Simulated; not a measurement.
# How long does CCSD(T) take for C2H3MgS?

C2H3MgS has 7 atoms, and is taken here with a charge of +1 and with spin multiplicity 1. A run at the CCSD(T)/def2-TZVPP level (178 basis functions) finished in 82 s, on 2 threads of an Arm Neoverse V1. Every run below took under five minutes.

Neighbour distances include: C–S 1.74 Å, Mg–C 2.21 Å, C–C 1.30 Å, S–H 1.36 Å. Single points, computed with an electronic-structure code. Settings: def2-TZVPP (178 functions). Each one ran with 2 threads of an Arm Neoverse V1.
- PBE-D4: 3.2 s; energy −675.54980 hartree
- r²SCAN-D4: 5.5 s; energy −675.83016 hartree
- B3LYP-D4: 3.3 s; energy −675.98227 hartree
- PBE0-D4: 3.4 s; energy −675.59091 hartree, HOMO–LUMO gap 2.67 eV
- ωB97M-V: 12 s; energy −675.85070 hartree
- CCSD(T) (8 frozen orbitals): 82 s; energy −675.02498 hartree, correlation energy −0.77020 hartree

At the same numerical settings on the same kind of machine, r²SCAN-D4 took about 1.7 times as long as PBE-D4, ωB97M-V about 3.6 times and CCSD(T) about 25 times.

The CCSD(T) run was launched with `dft run in.yaml --threads 2 --pin off --events-out ev --progress --plain --max-ram 4352MiB`.

Times are wall-clock times, each measured once on a shared host, where other jobs can slow it. The times of the program are those of a development build of December 2026. Unless noted, its times include a search for a lower state from other starts. Results belong to these settings; their convergence is not shown here.
